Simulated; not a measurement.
# What PBE and CCSDT(Q) cost for AlAs

AlAs has 2 atoms, and is taken here with a charge of +1 and with spin multiplicity 6, which need not be its ground state. A run at the CCSDT(Q)/cc-pVTZ level (77 basis functions) finished in 29 s, on 1 thread of an Arm Neoverse V2. Every run below took under a minute.

Neighbour distances: Al–As 2.58 Å. Single points, run with an electronic-structure code. Each run used 1 thread of an Arm Neoverse V2.

| Method | Basis | Energy (hartree) | Correlation energy (hartree) | Wall time | Notes |
| --- | --- | --- | --- | --- | --- |
| PBE | cc-pVTZ (77 functions) | −2477.38046 | – | 2.6 s | unrestricted |
| B97M-V | cc-pVTZ (77 functions) | −2477.37259 | – | 18 s | unrestricted |
| r²SCAN | cc-pVTZ (77 functions) | −2477.82554 | – | 7.5 s | unrestricted |
| HF | cc-pVTZ (77 functions) | −2475.79204 | – | 1.4 s | unrestricted |
| B3LYP | cc-pVTZ (77 functions) | −2477.90622 | – | 6.0 s | unrestricted |
| PBE0 | cc-pVTZ (77 functions) | −2477.47394 | – | 5.5 s | unrestricted |
| ωB97M-V | cc-pVTZ (77 functions) | −2477.70940 | – | 20 s | unrestricted |
| B2PLYP | cc-pVTZ (77 functions) | −2477.32759 | – | 6.0 s | 19 frozen orbitals; unrestricted |
| MP2 | aug-cc-pVDZ (63 functions) | −2475.79795 | −0.08438 | 4.3 s | 14 frozen orbitals; restricted open-shell |
| RPA@PBE | cc-pVTZ (77 functions) | −2475.97596 | −0.20677 | 3.4 s | 19 frozen orbitals; unrestricted |
| CCSD(T) | cc-pVTZ (77 functions) | −2475.89455 | −0.10251 | 4.3 s | 19 frozen orbitals; unrestricted |
| CCSDT(Q) | cc-pVTZ (77 functions) | −2475.89547 | −0.10342 | 29 s | 19 frozen orbitals; unrestricted |

No ratio to PBE/cc-pVTZ is drawn for the higher levels, because of different settings or searches for a lower state. CCSDT(Q)/cc-pVTZ lies 0.92 millihartree below CCSD(T)/cc-pVTZ.

The CCSDT(Q)/cc-pVTZ run was launched with `dft run in.yaml --threads 1 --pin off --events-out ev --progress --plain --max-ram 2393MiB`.

Times are wall-clock times, each measured once on a shared host, where other jobs can slow it. The program was a development build of December 2026, and later builds may differ in speed. Unless noted, its times include a search for a lower state from other starts. Results belong to these settings; their convergence is not shown here.
